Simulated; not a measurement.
# How long does HSE06 take for W17S35Br?

The system is a supercell of composition W17S35Br. A run at the HSE06 level (53 atoms, 1×1×1 shifted k mesh) needed 3.4 min, on 8 threads of an Intel Xeon 6975P-C (Granite Rapids), building on an earlier run. Every run below took under five minutes.

Cell: 53 atoms, edges of 9.381, 9.381 and 12.165 Å, angles of 90°, 90° and 120°, 17.49 Å³ per atom. Single points with forces, computed with an electronic-structure code. Settings: a 1×1×1 shifted k mesh; spin-polarised; total moment held. Each run used 8 threads of an Intel Xeon 6975P-C (Granite Rapids).
- LDA (plane waves to 420 eV with PAW (an earlier set)): 12 s; no gap, largest force 0.449 eV/Å, net moment 3.00 μB
- PBE (plane waves to 550 eV with PAW (an earlier set)): 15 s; gap 0.01 eV, largest force 0.012 eV/Å, net moment 3.00 μB
- r²SCAN (plane waves to 500 eV with PAW (an earlier set)): 26 s; gap 0.18 eV, largest force 0.322 eV/Å, net moment 3.00 μB
- HSE06 (plane waves to 420 eV with PAW (an earlier set); started from an earlier run; also populations, field gradients and analysis of states): 3.4 min; largest force 0.564 eV/Å

No ratio to PBE is drawn for r²SCAN or HSE06, since the runs differ in settings. At one k point in this cell, the results of HSE06 may be off.

The HSE06 run was launched with `dft run input.yaml --threads 8 --pin off --max-ram 18841MiB --backend cpu --events-out ev --progress --plain --runs-dir out`.

Times are wall-clock times, each measured once on a shared host, where other jobs can slow it. The program was a development build of December 2026, and later builds may differ in speed. With spin, its times can include a search for a lower state. Gaps lie between the cell's highest filled and lowest empty level on the k mesh. The 1×1×1 mesh is coarse, and a denser one would cost more. Results belong to these settings; their convergence is not shown here.
